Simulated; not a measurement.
# C4H4F at 2 levels of theory: results, times and hardware

C4H4F (SMILES CC=C=[C-]F) has 9 atoms, and is taken here with a charge of −1 and with spin multiplicity 1. A run at the r²SCAN-D4/def2-SVPD level (135 basis functions) finished in 3.0 s, on 2 threads of an Intel Xeon at 2.5 GHz (Skylake/Cascade Lake). Every run below took under ten seconds.

Neighbour distances: C–F 1.44 Å, C–C 1.27 to 1.51 Å, C–H 1.09 to 1.10 Å. Single points, run with an electronic-structure code. Each run used 2 threads of an Intel Xeon at 2.5 GHz (Skylake/Cascade Lake).
- r²SCAN-D4 (def2-SVPD, 135 functions; no search from other starts): 3.0 s; energy −254.25825 hartree
- HF (STO-3G, 29 functions): 0.31 s; energy −249.67992 hartree

No cost ratio is given, since the runs differ in settings.

The r²SCAN-D4/def2-SVPD run was launched with `dft run input.yaml --threads 2 --pin off --max-ram 4350MiB --events-out events.jsonl --progress --plain --runs-dir runs`.

Times are wall-clock times, each measured once on a shared host, where other jobs can slow it. The times of the program are those of a development build of December 2026. Unless noted, its times include a search for a lower state from other starts. Results belong to these settings; their convergence is not shown here.
